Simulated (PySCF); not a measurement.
# The cost of calculations on ErH5O

ErH5O has 7 atoms, and is taken here as neutral and with spin multiplicity 1. A run at the r²SCAN level (72 basis functions) finished in 4.8 s in PySCF, on 2 threads of an Arm Neoverse V2, building on an earlier run. Every run below took under ten seconds.

Neighbour distances: Er–O 2.34 Å, Er–H 2.00 to 2.02 Å, O–H 0.97 Å. Single points with forces, computed with PySCF 2.14.0. Settings: Er lcecp-1-SVP with ECP57, H def2-SVP, O def2-SVP (72 functions); density fitting; 11 f electrons in the core, outside the multiplicity; started from an earlier run. Hardware for each run: 2 threads of an Arm Neoverse V2.
- revPBE: 3.2 s; energy −116.37158 hartree, HOMO–LUMO gap 3.66 eV, dipole 5.25 D
- r²SCAN: 4.8 s; energy −116.33602 hartree, HOMO–LUMO gap 4.31 eV, dipole 5.32 D

No cost ratio is given, because of a start from an earlier run.

The r²SCAN run was launched with `OMP_NUM_THREADS=2 python run.py`.

Each time is the wall time of a single run on a host shared with other jobs, which makes it rough. The results hold for the settings shown, and need not be converged.
